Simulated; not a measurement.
# How long does RPA@PBE take for Zn2Br4?

Zn2Br4 has 6 atoms, and is taken here with a charge of +1 and with spin multiplicity 2. A run at the RPA@PBE/def2-SVP level (190 basis functions) needed 16 s, on 4 threads of an Arm Neoverse V2, building on an earlier run.

Neighbour distances: Zn–Br 2.23 to 2.61 Å. Single points, computed with an electronic-structure code. Settings: def2-SVP (190 functions); unrestricted; started from an earlier run. Hardware for each run: 4 threads of an Arm Neoverse V2.

| Method | Energy (hartree) | Correlation energy (hartree) | Wall time | Notes |
| --- | --- | --- | --- | --- |
| PBE-D4 | −13851.46799 | – | 63 s |  |
| r²SCAN-D4 | −13853.49964 | – | 44 s | no search from other starts |
| HSE06-D4 | −13851.88361 | – | 29 s | no search from other starts |
| PBE0-D4 | −13851.86563 | – | 30 s | no search from other starts |
| PBE-QIDH | −13849.91814 | – | 35 s | 54 frozen orbitals; no search from other starts |
| MP2 | −13844.93122 | −1.47739 | 24 s | 54 frozen orbitals; no search from other starts |
| RPA@PBE | −13845.41291 | −2.08714 | 16 s | 54 frozen orbitals; no search from other starts |

No ratio to PBE-D4 is drawn for the higher levels, since the runs differ in settings.

The RPA@PBE run was launched with `dft run in.yaml --threads 4 --pin off --events-out ev --progress --plain --max-ram 4787MiB`.

Times are wall-clock times, each measured once on a shared host, where other jobs can slow it. The program was a development build of December 2026, and later builds may differ in speed. Unless noted, its times include a search for a lower state from other starts. Results belong to these settings; their convergence is not shown here.
